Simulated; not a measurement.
# The cost of calculations on Cu8Te4

Cu8Te4 has 12 atoms, and is taken here with a charge of −1 and with spin multiplicity 2. A run at the RPA@PBE/def2-SVP level (352 basis functions) needed 16 s, on one NVIDIA H100 GPU and 2 threads of an AMD EPYC 7R13 (Zen 3), building on an earlier run.

Neighbour distances: Cu–Te 2.53 to 2.91 Å, Cu–Cu 2.36 to 3.08 Å. Single points, computed with an electronic-structure code. Settings: unrestricted; no search from other starts; core potential; started from an earlier run. Each run used one NVIDIA H100 GPU and 2 threads of an AMD EPYC 7R13 (Zen 3).

| Method | Basis | Energy (hartree) | Correlation energy (hartree) | Wall time | Notes |
| --- | --- | --- | --- | --- | --- |
| PBE-D4 | def2-SVP (352 functions) | −14193.21012 | – | 8.0 s |  |
| r²SCAN-D4 | def2-TZVP (560 functions) | −14197.46428 | – | 13 s | density fitting |
| PBE0-D4 | def2-SVP (352 functions) | −14193.26925 | – | 13 s |  |
| MP2 | def2-SVP (352 functions) | −14181.35597 | −3.19602 | 7.5 s | 88 frozen orbitals |
| RPA@PBE | def2-SVP (352 functions) | −14181.90363 | −4.13053 | 16 s | 88 frozen orbitals |

No ratio to PBE-D4/def2-SVP is drawn for the higher levels, because of different settings or a start from an earlier run.

The RPA@PBE/def2-SVP run was launched with `dft run in.yaml --threads 2 --pin off --events-out ev --progress --plain --max-ram 32768MiB --backend cuda --devices 0, --max-vram 18GiB`.

Times are wall-clock times, each measured once on a host shared with other jobs, which makes it rough. Other jobs may have used the GPU too. The program was a development build of December 2026, and later builds may differ in speed. The results hold for the settings shown, and need not be converged.
